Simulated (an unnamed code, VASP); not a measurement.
# CaTa2N4: results and run times by method

The system is a crystal of composition CaTa2N4. A relaxation of cell and atoms at the r²SCAN+rVV10 level (7 atoms, 4×8×4 k mesh) finished in 61 min in VASP, with 1 MPI rank on an AMD EPYC (Zen 5).

Starting cell: 7 atoms, space group P2/m, edges of 5.291, 3.123 and 5.915 Å, angles of 90°, 107.2° and 90°, 13.33 Å³ per atom. Relaxation of cell and atoms, run with VASP 6.6.1. Settings: plane waves to 660 eV with PAW (Ca_sv, N, Ta_pv); a 4×8×4 k mesh; no spin polarisation. r²SCAN+rVV10 took 61 min with 1 MPI rank on an AMD EPYC (Zen 5). Result: relaxed volume 13.54 Å³/atom, gap 0.72 eV.

The time of r²SCAN+rVV10 includes a first relaxation with PBE, which took 14 min.

Starting cell: 7 atoms, space group P1, edges of 5.309, 3.152 and 5.874 Å, angles of 90.4°, 107.6° and 89.9°, 13.38 Å³ per atom. Relaxation of cell and atoms, run with the unnamed code. Settings: plane waves to 420 eV with PAW; a 4×6×4 k mesh; no spin polarisation; PBEsol. Result: relaxed volume 13.34 Å³/atom, gap 0.40 eV.

Each step of the r²SCAN+rVV10 run was launched with `mpirun -np 1 vasp_std > vasp.out`.

Times are wall-clock times, each measured once on a host shared with other jobs, which makes it rough. Gaps are read on the k mesh, which can miss the band edges. The results hold for the settings shown, and need not be converged.
